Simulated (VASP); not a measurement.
# How long does r²SCAN take for Ir4Pt?

The system is a slab of composition Ir4Pt. A run at the r²SCAN level (5 atoms, 17×17×1 k mesh) took 22 min in VASP, with 1 MPI rank on an AMD EPYC (Zen 5).

Cell: 5 atoms, edges of 2.719, 2.719 and 24.880 Å, angles of 90°, 90° and 120°. Single point with forces, stress and fields on a grid, run with VASP 6.6.1. Settings: plane waves to 440 eV with PAW (Ir, Pt); a 17×17×1 k mesh; no spin polarisation. r²SCAN took 22 min with 1 MPI rank on an AMD EPYC (Zen 5). Result: no gap, largest force 1.464 eV/Å.

The forces show that the atoms are well away from equilibrium. The time of r²SCAN includes a first step with PBE, which took 9.1 min.

Another structure of this composition: 5 atoms, edges of 2.695, 2.695 and 24.803 Å, angles of 90°, 90° and 120°. Single point with forces and stress, run with VASP 6.6.1. Settings: plane waves to 520 eV with PAW (Ir, Pt); a 15×15×1 k mesh; no spin polarisation. LDA took 1.7 min with 1 MPI rank on an Intel Xeon 6975P-C (Granite Rapids). Result: no gap, largest force 0.734 eV/Å.

The forces show that the atoms are well away from equilibrium.

Each step of the r²SCAN run was launched with `mpirun -np 1 vasp_std > vasp.out`.

Each time is the wall time of a single run on a shared host, where other jobs can slow it. The results hold for the settings shown, and need not be converged.
